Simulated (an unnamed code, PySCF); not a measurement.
# The cost of calculations on SiHCl

SiHCl has 3 atoms, and is taken here with a charge of +1 and with spin multiplicity 4, which need not be its ground state. A run at the CCSD(T)/def2-QZVPP level (170 basis functions) needed 63 s in the unnamed code, on 4 threads of an Arm Neoverse V2.

Neighbour distances: Si–Cl 2.05 Å, Si–H 1.49 Å. Single points, run with the unnamed code. Settings: unrestricted.

| Method | Basis | Energy (hartree) | Correlation energy (hartree) | Wall time | Hardware | Notes |
| --- | --- | --- | --- | --- | --- | --- |
| PBE | cc-pVDZ (41 functions) | −749.44121 | – | 1.9 s | 1 thread, AMD EPYC 7R13 (Zen 3) |  |
| r²SCAN | cc-pVDZ (41 functions) | −749.72271 | – | 5.5 s | 1 thread, AMD EPYC 7R13 (Zen 3) | also forces |
| HF | cc-pVDZ (41 functions) | −748.57018 | – | 0.95 s | 1 thread, AMD EPYC 7R13 (Zen 3) |  |
| B3LYP | cc-pVDZ (41 functions) | −749.80823 | – | 1.7 s | 1 thread, AMD EPYC 7R13 (Zen 3) |  |
| ωB97M-V | cc-pVDZ (41 functions) | −749.72362 | – | 15 s | 1 thread, AMD EPYC 7R13 (Zen 3) | also forces |
| ωB97X-V | cc-pVDZ (41 functions) | −749.64906 | – | 30 s | 1 thread, AMD EPYC 7R13 (Zen 3) |  |
| B2PLYP | cc-pVDZ (41 functions) | −749.50493 | – | 4.4 s | 1 thread, AMD EPYC 7R13 (Zen 3) | 10 frozen orbitals |
| RPA@PBE | cc-pVDZ (41 functions) | −748.87763 | −0.34457 | 4.0 s | 1 thread, AMD EPYC 7R13 (Zen 3) | 10 frozen orbitals |
| CCSD(T) | cc-pVDZ (41 functions) | −748.76809 | −0.19791 | 12 s | 1 thread, AMD EPYC 7R13 (Zen 3) | 10 frozen orbitals; also forces |
| CCSD(T) | def2-QZVPP (170 functions) | −748.90529 | −0.28974 | 63 s | 4 threads, Arm Neoverse V2 | 10 frozen orbitals |
| CCSDT(Q) | cc-pVDZ (41 functions) | −748.76923 | −0.19905 | 15 s | 1 thread, AMD EPYC 7R13 (Zen 3) | 10 frozen orbitals |
| CCSDTQ | cc-pVDZ (41 functions) | −748.76925 | −0.19907 | 64 s | 1 × NVIDIA H100 + 2 threads, AMD EPYC 7R13 (Zen 3) | 10 frozen orbitals |

No ratio to PBE/cc-pVDZ is drawn for the higher levels, because of different hardware or settings or searches for a lower state. CCSDTQ/cc-pVDZ lies 1.16 millihartree below CCSD(T)/cc-pVDZ.

Another geometry was used too. Neighbour distances: Si–Cl 2.07 Å, Si–H 1.50 Å. Single points, run with PySCF 2.14.0 (with in-house routines). Settings: unrestricted. Each one ran with 1 thread of an Intel Xeon at 2.8 GHz.

| Method | Basis | Energy (hartree) | Correlation energy (hartree) | Notes |
| --- | --- | --- | --- | --- |
| HF | jun-cc-pV(T+d)Z (110 functions) | −748.60914 | – | density fitting |
| ωB97X-D3(BJ) | ma-def2-TZVP (88 functions) | −749.81423 | – | density fitting |
| MP2 | jun-cc-pV(T+d)Z (110 functions) | −748.83182 | −0.22263 | 10 frozen orbitals |
| CCSD(T) | jun-cc-pV(T+d)Z (110 functions) | −748.87964 | −0.27045 | 10 frozen orbitals |

MP2/jun-cc-pV(T+d)Z gives 82 % of the correlation energy of CCSD(T)/jun-cc-pV(T+d)Z.

The CCSD(T)/def2-QZVPP run was launched with `dft run in.yaml --threads 4 --pin off --events-out ev --progress --plain --max-ram 9574MiB`.

Each time is the wall time of a single run on a host shared with other jobs, which makes it rough. Other jobs may have used the GPU too. The unnamed code was a development build of December 2026, and later builds may differ in speed. Unless noted, its times include a search for a lower state from other starts. Results belong to these settings; their convergence is not shown here.
